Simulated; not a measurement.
# Timings for CH4ClGeLi: r²SCAN and PBE0

CH4ClGeLi has 8 atoms, and is taken here as neutral and with spin multiplicity 3, which need not be its ground state. A run at the PBE0/def2-TZVPD level (190 basis functions) finished in 19 s, on 2 threads of an Intel Xeon at 2.7 GHz. Every run below took under a minute.

Neighbour distances include: Ge–Cl 2.51 Å, Ge–C 2.00 Å, Li–Ge 2.46 Å, Li–Cl 2.16 Å. Single point, run with an electronic-structure code. Settings: def2-TZVPD (190 functions); unrestricted. PBE0 took 19 s on 2 threads of an Intel Xeon at 2.7 GHz. Result: energy −2584.73903 hartree.

Another geometry was used too. Neighbour distances include: Ge–Cl 2.45 Å, Ge–C 2.01 Å, Li–Ge 2.52 Å, Li–Cl 2.10 Å. Single point, run with an electronic-structure code. Settings: def2-SVP (93 functions); unrestricted; no search from other starts. r²SCAN-D4 took 2.9 s on 2 threads of an Intel Xeon at 2.7 GHz. Result: energy −2584.68661 hartree.

The PBE0/def2-TZVPD run was launched with `dft run input.yaml --threads 2 --pin off --max-ram 4350MiB --events-out events.jsonl --progress --plain --runs-dir runs`.

Times are wall-clock times, each measured once on a shared host, where other jobs can slow it. The program was a development build of December 2026, and later builds may differ in speed. Unless noted, its times include a search for a lower state from other starts. The results hold for the settings shown, and need not be converged.
